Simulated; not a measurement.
# Timings for Li2EuSn: PBE and r²SCAN

The system is a crystal of composition Li2EuSn. A relaxation of cell and atoms at the r²SCAN level (4 atoms, 12×12×12 k mesh) needed 3.5 min, on 1 thread of an Arm Neoverse V1.

Starting cell: 4 atoms, space group Fm-3m, edges of 4.965 Å, angles of 60°, 21.63 Å³ per atom. Relaxations of cell and atoms, computed with an electronic-structure code. Further output: populations. Settings: a 12×12×12 k mesh; spin-polarised. Hardware for each run: 1 thread of an Arm Neoverse V1.

| Method | Basis | Relaxed volume (Å³/atom) | Gap (eV) | Net moment (μB) | Wall time |
| --- | --- | --- | --- | --- | --- |
| PBE | PAW, 420 eV | 21.81 | none | 7.02 | 1.7 min |
| r²SCAN | PAW, 500 eV | 21.80 | none | 7.02 | 3.5 min |

No ratio is drawn from the two times, since the runs differ in settings.

The r²SCAN run was launched with `dft run input.yaml --threads 1 --pin off --max-ram 2560MiB --backend cpu --events-out ev --progress --plain --runs-dir out`.

Times are wall-clock times, each measured once on a shared host, where other jobs can slow it. The program was a development build of December 2026, and later builds may differ in speed. With spin, its times can include a search for a lower state. Some runs may not have reached the lowest state. The results hold for the settings shown, and need not be converged.
